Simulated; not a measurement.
# How long does PBE0 take for CrO3Cl?

CrO3Cl has 5 atoms, and is taken here as neutral and with spin multiplicity 2. A run at the PBE0-D4/def2-TZVPD level (214 basis functions) took 26 s, on 4 threads of an Arm Neoverse V1, building on an earlier run. Every run below took under a minute.

Neighbour distances: Cr–Cl 2.24 Å, Cr–O 1.57 Å. Single points, run with an electronic-structure code. Settings: def2-TZVPD (214 functions); unrestricted; no search from other starts; started from an earlier run. Each run used 4 threads of an Arm Neoverse V1.

| Method | Energy (hartree) | Wall time |
| --- | --- | --- |
| PBE-D4 | −1729.90457 | 14 s |
| r²SCAN-D4 | −1730.34743 | 31 s |
| PBE0-D4 | −1729.83015 | 26 s |

No ratio to PBE-D4 is drawn for r²SCAN-D4 or PBE0-D4, because of a start from an earlier run.

The PBE0-D4 run was launched with `dft run in.yaml --threads 4 --pin off --events-out ev --progress --plain --max-ram 3916MiB`.

Times are wall-clock times, each measured once on a host shared with other jobs, which makes it rough. The program was a development build of December 2026, and later builds may differ in speed. The results hold for the settings shown, and need not be converged.
